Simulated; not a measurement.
# Timings for Bi2O3: PBE, HSE06 and more

The system is a crystal of composition Bi2O3. A run at the HSE06 level (5 atoms, 6×6×4 k mesh) needed 89 s, on one NVIDIA H100 GPU and 2 threads of an AMD EPYC 7R13 (Zen 3).

Cell: 5 atoms, space group P-4m2, edges of 3.913, 3.913 and 5.843 Å, angles of 90°, 17.90 Å³ per atom. Single points with forces, stress and bands on a path, computed with an electronic-structure code. Settings: no spin polarisation.

| Method | Basis | k mesh | Gap (eV) | Pressure (GPa) | Largest force (eV/Å) | Wall time | Hardware | Notes |
| --- | --- | --- | --- | --- | --- | --- | --- | --- |
| PBE | PAW, 420 eV | 6×6×4 | 0.12 | 0.3 | 0.001 | 6.4 s | 2 threads, AMD EPYC 7R13 (Zen 3) |  |
| r²SCAN | PAW, 500 eV | 7×7×5 | none | −3.3 | 0.271 | 44 s | 1 thread, Intel Xeon at 2.3 GHz | also band characters |
| HSE06 | PAW, 420 eV | 6×6×4 | 0.90 | −4.3 | 0.494 | 89 s | 1 × NVIDIA H100 + 2 threads, AMD EPYC 7R13 (Zen 3) | also fields on a grid |
| PBE0 | PAW, 420 eV | 6×6×4 | 1.58 | −4.3 | 0.495 | 2.0 min | 1 × NVIDIA H100 + 2 threads, AMD EPYC 7R13 (Zen 3) |  |

No ratio to PBE is drawn for r²SCAN, HSE06 or PBE0, since the runs differ in hardware and settings. The gap is 0.78 eV wider with HSE06 than with PBE.

The r²SCAN run was launched with `dft run input.yaml --threads 1 --pin off --max-ram 3584MiB --backend cpu --events-out ev --progress --plain --runs-dir out`.

Each time is the wall time of a single run on a host shared with other jobs, which makes it rough. Other jobs may have used the GPU too. The times of the program are those of a development build of December 2026. Gaps are read on the k mesh, which can miss the band edges. The results hold for the settings shown, and need not be converged.
